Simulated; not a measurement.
The cost of calculations on Ti2H4O6

Ti2H4O6 has 12 atoms, and is taken here with a charge of +1 and with spin multiplicity 2. A run at the PBE0-D4/def2-TZVP level (300 basis functions) took 29 s, on 4 threads of an Arm Neoverse V2, building on an earlier run.

Neighbour distances include: Ti–Ti 3.13 Å, Ti–O 1.59 to 2.05 Å, O–O 1.30 Å, Ti–H 2.17 to 2.20 Å. Single points, run with an electronic-structure code. Settings: def2-TZVP (300 functions); unrestricted; no search from other starts; started from an earlier run. Each one ran with 4 threads of an Arm Neoverse V2.

Method   Energy (hartree)  Wall time
PBE-D4   −2151.97685       9.0 s
PBE0-D4  −2151.93532       29 s

No cost ratio is given, because of a start from an earlier run.

The PBE0-D4 run was launched with:
    dft run in.yaml --threads 4 --pin off --events-out ev --progress --plain --max-ram 4787MiB

Each time is the wall time of a single run on a host shared with other jobs, which makes it rough. The times of the program are those of a development build of December 2026. Results belong to these settings; their convergence is not shown here.
